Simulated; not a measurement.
# Timings for Rb2MgF4: PBEsol and r²SCAN

The system is a crystal of composition Rb2MgF4. A relaxation of cell and atoms at the r²SCAN+rVV10 level (7 atoms, 6×6×6 k mesh) needed 2.3 min, on 4 threads of an Intel Xeon Platinum 8259CL (Cascade Lake).

Starting cell: 7 atoms, space group I-4, edges of 7.364 Å, angles of 135.6°, 135.6° and 64.7°, 27.57 Å³ per atom. Relaxation of cell and atoms, computed with an electronic-structure code. Further output: fields on a grid. Settings: plane waves to 500 eV with PAW; a 6×6×6 k mesh; no spin polarisation. r²SCAN+rVV10 took 2.3 min on 4 threads of an Intel Xeon Platinum 8259CL (Cascade Lake). Result: relaxed volume 27.40 Å³/atom, gap 5.98 eV.

Starting cell: 7 atoms, space group I-4, edges of 5.868 Å, angles of 131°, 131° and 71.8°, 16.09 Å³ per atom. Relaxation of cell and atoms, computed with an electronic-structure code. Settings: plane waves to 420 eV with PAW; a 6×6×6 k mesh; no spin polarisation. PBEsol took 99 s on 4 threads of an Intel Xeon Platinum 8259CL (Cascade Lake). Result: relaxed volume 27.57 Å³/atom, gap 5.44 eV.

The r²SCAN+rVV10 run was launched with `dft run input.yaml --threads 4 --pin off --max-ram 4608MiB --backend cpu --events-out ev --progress --plain --runs-dir out`.

Times are wall-clock times, each measured once on a host shared with other jobs, which makes it rough. The times of the program are those of a development build of December 2026. Gaps are read on the k mesh, which can miss the band edges. Results belong to these settings; their convergence is not shown here.
